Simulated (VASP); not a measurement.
# The cost of calculations on Lu

The system is a crystal of composition Lu. A run at the r²SCAN level (1 atom, 13×13×13 k mesh) needed 3.0 min in VASP, with 1 MPI rank on an AMD EPYC (Zen 5).

Cell: 1 atom, space group Pm-3m, edges of 3.203 Å, angles of 90°, 32.86 Å³ per atom. Single points, run with VASP 6.6.1. Settings: a 13×13×13 k mesh; no spin polarisation.

| Method | Basis | Gap (eV) | Pressure (GPa) | Wall time | Hardware | Notes |
| --- | --- | --- | --- | --- | --- | --- |
| LDA | PAW (Lu), 600 eV | none | −4.1 | 22 s | 1 MPI rank, Intel Xeon (Emerald Rapids) |  |
| PBE | PAW (Lu), 600 eV | none | 0.1 | 24 s | 1 MPI rank, Intel Xeon (Emerald Rapids) |  |
| r²SCAN | PAW (Lu), 660 eV | none | −0.4 | 3.0 min | 1 MPI rank, AMD EPYC (Zen 5) | also fields on a grid |

No ratio to PBE is drawn for r²SCAN, since the runs differ in hardware and settings. The time of r²SCAN includes a first step with PBE, which took 35 s.

Each step of the r²SCAN run was launched with `mpirun -np 1 vasp_std > vasp.out`.

Each time is the wall time of a single run on a host shared with other jobs, which makes it rough. Results belong to these settings; their convergence is not shown here.
